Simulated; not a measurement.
What PBE and CCSD(T) cost for C4H14Al2

C4H14Al2 has 20 atoms, and is taken here as neutral and with spin multiplicity 1. A run at the CCSD(T)/def2-SVP level (162 basis functions) finished in 30 s, on 4 threads of an Arm Neoverse V2, building on an earlier run.

Neighbour distances include: Al–Al 2.53 Å, Al–C 2.14 to 2.17 Å, C–C 1.53 to 1.54 Å, Al–H 1.59 Å. Single points, computed with an electronic-structure code. Settings: no search from other starts. Each one ran with 4 threads of an Arm Neoverse V2.

Method     Basis                      Energy (hartree)  Correlation energy (hartree)  HOMO–LUMO gap (eV)  Dipole (D)  Wall time  Notes
PBE-D4     def2-TZVP (282 functions)  −645.25699        –                             5.77                0.82        3.9 s      started from an earlier run; also forces
revPBE-D4  def2-TZVP (282 functions)  −645.64789        –                             5.85                –           3.1 s      started from an earlier run
B97M-V     def2-TZVP (282 functions)  −645.66139        –                             6.30                –           16 s       started from an earlier run
r²SCAN-D4  def2-TZVP (282 functions)  −645.60878        –                             6.49                –           6.5 s      started from an earlier run
HF         STO-3G (52 functions)      −635.77010        –                             18.80               –           0.20 s
BHLYP-D4   def2-TZVP (282 functions)  −645.67251        –                             9.65                –           5.5 s      started from an earlier run
PBE0-D4    def2-TZVP (282 functions)  −645.34214        –                             7.75                –           4.9 s      started from an earlier run
MP2        def2-TZVP (282 functions)  −644.37209        −0.87696                      –                   –           4.8 s      14 frozen orbitals; started from an earlier run
CCSD(T)    def2-SVP (162 functions)   −644.02236        −0.86486                      –                   –           30 s       14 frozen orbitals; started from an earlier run

No ratio to PBE-D4/def2-TZVP is drawn for the higher levels, since the runs differ in settings.

The CCSD(T)/def2-SVP run was launched with:
    dft run in.yaml --threads 4 --pin off --events-out ev --progress --plain --max-ram 4787MiB

Each time is the wall time of a single run on a host shared with other jobs, which makes it rough. The times of the program are those of a development build of December 2026. Results belong to these settings; their convergence is not shown here.
